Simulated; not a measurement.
# The cost of calculations on CH2BClSi

CH2BClSi (SMILES C#[B-][SiH+]Cl) has 6 atoms, and is taken here as neutral and with spin multiplicity 1. A run at the r²SCAN-D4/def2-SVP level (74 basis functions) finished in 1.6 s, on 1 thread of an Arm Neoverse V2. Every run below took under ten seconds.

Neighbour distances include: Si–Cl 2.05 Å, B–Si 1.85 Å, B–C 1.33 Å, Si–H 1.47 Å. Single points, run with an electronic-structure code. Each one ran with 1 thread of an Arm Neoverse V2.

| Method | Basis | Energy (hartree) | Wall time | Notes |
| --- | --- | --- | --- | --- |
| r²SCAN-D4 | def2-SVP (74 functions) | −813.37480 | 1.6 s | no search from other starts |
| HF | STO-3G (30 functions) | −802.96165 | 0.12 s |  |

No ratio is drawn from the two times, since the runs differ in settings.

The r²SCAN-D4/def2-SVP run was launched with `dft run input.yaml --threads 1 --pin off --max-ram 2610MiB --events-out events.jsonl --progress --plain --runs-dir runs`.

Times are wall-clock times, each measured once on a host shared with other jobs, which makes it rough. The program was a development build of December 2026, and later builds may differ in speed. Unless noted, its times include a search for a lower state from other starts. The results hold for the settings shown, and need not be converged.
